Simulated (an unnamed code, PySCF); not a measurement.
# ωB97X for CH4FOSi

CH4FOSi (SMILES [CH2+]O[SiH2]F) has 8 atoms, and is taken here with a charge of +1 and with spin multiplicity 1.

Neighbour distances include: Si–F 1.59 Å, Si–O 1.79 Å, C–O 1.22 Å, Si–H 1.44 Å. Single points, computed with the unnamed code. Each one ran with 1 thread of an AMD EPYC (Zen 3).

| Method | Basis | Energy (hartree) | HOMO–LUMO gap (eV) | Wall time | Notes |
| --- | --- | --- | --- | --- | --- |
| r²SCAN-D4 | def2-SVP (80 functions) | −504.43415 | 4.89 | 3.6 s | no search from other starts |
| HF | STO-3G (28 functions) | −497.03649 | – | 0.45 s |  |

No ratio is drawn from the two times, since the runs differ in settings.

Another geometry was used too. Neighbour distances include: Si–F 1.58 Å, Si–O 1.80 Å, C–O 1.21 Å, Si–H 1.44 to 1.45 Å. Single point, run with PySCF 2.14.0 (with in-house routines). Settings: def2-TZVP (154 functions); density fitting; ωB97X-D3(BJ). Result: energy −504.99218 hartree, HOMO–LUMO gap 11.82 eV.

The r²SCAN-D4/def2-SVP run was launched with `dft run input.yaml --threads 1 --pin off --max-ram 2610MiB --events-out events.jsonl --progress --plain --runs-dir runs`.

Each time is the wall time of a single run on a host shared with other jobs, which makes it rough. The unnamed code was a development build of December 2026, and later builds may differ in speed. Unless noted, its times include a search for a lower state from other starts. The results hold for the settings shown, and need not be converged.
